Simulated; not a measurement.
# Timings for Li2PtAl: PBE and r²SCAN

The system is a crystal of composition Li2PtAl. A relaxation of cell and atoms at the r²SCAN level (4 atoms, 14×14×14 k mesh) took 49 s, on 1 thread of an Intel Xeon Platinum 8488C (Sapphire Rapids).

Starting cell: 4 atoms, space group F-43m, edges of 4.244 Å, angles of 60°, 13.52 Å³ per atom. Relaxations of cell and atoms, run with an electronic-structure code. Settings: a 14×14×14 k mesh; no spin polarisation.
- PBE (plane waves to 420 eV with PAW): 38 s on 1 thread of an Arm Neoverse V1; relaxed volume 13.86 Å³/atom, no gap
- r²SCAN (plane waves to 500 eV with PAW): 49 s on 1 thread of an Intel Xeon Platinum 8488C (Sapphire Rapids); relaxed volume 13.59 Å³/atom, no gap

No ratio is drawn from the two times, since the runs differ in hardware and settings.

The r²SCAN run was launched with `dft run input.yaml --threads 1 --pin off --max-ram 2560MiB --backend cpu --events-out ev --progress --plain --runs-dir out`.

Times are wall-clock times, each measured once on a shared host, where other jobs can slow it. The program was a development build of December 2026, and later builds may differ in speed. The results hold for the settings shown, and need not be converged.
